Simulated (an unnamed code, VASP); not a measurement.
ScC: results and run times by method

The system is a crystal of composition ScC. A run at the HSE06 level (2 atoms, 8×8×8 k mesh) finished in 31 s in the unnamed code, on 2 threads of an Intel Xeon Platinum 8488C (Sapphire Rapids).

Cell: 2 atoms, space group Fm-3m, edges of 3.310 Å, angles of 60°, 12.82 Å³ per atom. Single points with forces and stress, run with the unnamed code. Settings: no spin polarisation. Hardware for each run: 2 threads of an Intel Xeon Platinum 8488C (Sapphire Rapids).

Method  Basis        k mesh    Gap (eV)  Pressure (GPa)  Wall time  Notes
PBE     PAW, 420 eV  12×12×12  none      0.0             0.72 s
r²SCAN  PAW, 500 eV  12×12×12  none      −0.2            2.1 s      also populations and fields on a grid
HSE06   PAW, 420 eV  8×8×8     none      −1.0            31 s       also populations and fields on a grid

No ratio to PBE is drawn for r²SCAN or HSE06, since the runs differ in settings.

Another cell: 2 atoms, space group Fm-3m, edges of 3.313 Å, angles of 60°, 12.86 Å³ per atom. Single points, computed with VASP 6.6.1. Settings: no spin polarisation.

Method  Basis                   k mesh    Gap (eV)  Pressure (GPa)  Hardware                                                 Notes
PBEsol  PAW (C, Sc_sv), 520 eV  20×20×20  none      −4.7            1 MPI rank, Intel Xeon Platinum 8259CL (Cascade Lake)    also fields on a grid
r²SCAN  PAW (C, Sc_sv), 660 eV  6×6×6     none      −0.2            1 MPI rank, Intel Xeon Platinum 8488C (Sapphire Rapids)  also fields on a grid
HSE06   PAW (C, Sc_sv), 520 eV  2×2×2     none      5.3             1 MPI rank, Intel Xeon Platinum 8375C (Ice Lake)

Starting cell: 2 atoms, space group Fm-3m, edges of 3.146 Å, angles of 60°, 11.00 Å³ per atom. Relaxation of cell and atoms, computed with the unnamed code. Settings: plane waves to 500 eV with PAW; an 8×8×8 k mesh; no spin polarisation. r²SCAN took 23 s on 1 thread of an Intel Xeon at 2.5 GHz (Skylake/Cascade Lake). Result: relaxed volume 12.79 Å³/atom, no gap.

A busy host probably lengthened the run of r²SCAN.

The HSE06 (unnamed code) run was launched with:
    dft run input.yaml --threads 2 --pin off --max-ram 2662MiB --backend cpu --events-out ev --progress --plain --runs-dir out

Each time is the wall time of a single run on a shared host, where other jobs can slow it. The unnamed code was a development build of December 2026, and later builds may differ in speed. The 2×2×2 mesh is coarse. The results hold for the settings shown, and need not be converged.
